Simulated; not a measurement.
# How long does PBE0 take for K3H3?

K3H3 has 6 atoms, and is taken here as neutral and with spin multiplicity 3, which need not be its ground state. A run at the PBE0-D4/def2-TZVP level (117 basis functions) finished in 5.5 s, on 4 threads of an Arm Neoverse V1. Every run below took under ten seconds.

Neighbour distances: K–K 4.57 Å, K–H 2.35 Å, H–H 0.75 Å. No bond of normal length joins K2H, K and H2, which come within 3.15 Å. Single points, run with an electronic-structure code. Settings: def2-TZVP (117 functions); unrestricted; no search from other starts. Each run used 4 threads of an Arm Neoverse V1.
- PBE-D4 (started from an earlier run): 2.8 s; energy −1800.84175 hartree
- r²SCAN-D4 (started from an earlier run): 6.5 s; energy −1801.38487 hartree
- PBE0-D4: 5.5 s; energy −1800.98687 hartree

No ratio to PBE-D4 is drawn for r²SCAN-D4 or PBE0-D4, because of different settings or a start from an earlier run.

The PBE0-D4 run was launched with `dft run in.yaml --threads 4 --pin off --events-out ev --progress --plain --max-ram 3916MiB`.

Each time is the wall time of a single run on a host shared with other jobs, which makes it rough. The times of the program are those of a development build of December 2026. Results belong to these settings; their convergence is not shown here.
